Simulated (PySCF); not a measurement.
# Timings for C7H6O: PBE, PBE0 and more

C7H6O (SMILES C#CCc1ccco1) has 14 atoms, and is taken here as neutral and with spin multiplicity 1. An NMR calculation at the PBE0/pcSseg-1 level (166 basis functions) needed 19 s in PySCF, on 1 thread of an Arm Neoverse V1. Every run below took under a minute.

Neighbour distances: C–O 1.34 to 1.35 Å, C–C 1.20 to 1.50 Å, C–H 1.05 to 1.09 Å. NMR calculations, run with PySCF 2.14.0 (with in-house routines). Settings: pcSseg-1 (166 functions); density fitting. Each one ran with 1 thread of an Arm Neoverse V1.

| Method | Mean C shielding (ppm) | Mean H shielding (ppm) | HOMO–LUMO gap (eV) | Wall time | Notes |
| --- | --- | --- | --- | --- | --- |
| PBE | 81.8 | 26.74 | 4.73 | 31 s | also field gradients and a triplet excitation |
| PBE0 | 84.2 | 26.77 | 6.72 | 19 s | also field gradients |
| X3LYP | 79.0 | 26.83 | 6.42 | 18 s | continuum solvent, cyclohexane |

No ratio to PBE is drawn for PBE0 or X3LYP, since the runs differ in settings.

Times are wall-clock times, each measured once on a shared host, where other jobs can slow it. Results belong to these settings; their convergence is not shown here.
